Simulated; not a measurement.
# The cost of calculations on CHClSiZn

CHClSiZn (SMILES [SiH]#[C][Zn][Cl]) has 5 atoms, and is taken here as neutral and with spin multiplicity 1. A run at the CCSD(T)/def2-TZVP level (159 basis functions) finished in 88 s, on 2 threads of an AMD EPYC 7R43 (Zen 3). Every run below took under five minutes.

Neighbour distances: Zn–Cl 2.11 Å, Zn–C 1.88 Å, Si–C 1.64 Å, Si–H 1.49 Å. Single points, computed with an electronic-structure code. Each run used 2 threads of an AMD EPYC 7R43 (Zen 3).

| Method | Basis | Energy (hartree) | Correlation energy (hartree) | HOMO–LUMO gap (eV) | Dipole (D) | Wall time | Notes |
| --- | --- | --- | --- | --- | --- | --- | --- |
| PBE0 | def2-TZVPD (186 functions) | −2567.18149 | – | 3.90 | 3.98 | 12 s | also forces |
| CCSD(T) | def2-TZVP (159 functions) | −2565.74361 | −1.11315 | – | – | 88 s | 16 frozen orbitals |

No ratio is drawn from the two times, since the runs differ in settings.

The CCSD(T)/def2-TZVP run was launched with `dft run input.yaml --threads 2 --pin off --max-ram 4350MiB --events-out events.jsonl --progress --plain --runs-dir runs`.

Times are wall-clock times, each measured once on a shared host, where other jobs can slow it. The times of the program are those of a development build of December 2026. Unless noted, its times include a search for a lower state from other starts. The results hold for the settings shown, and need not be converged.
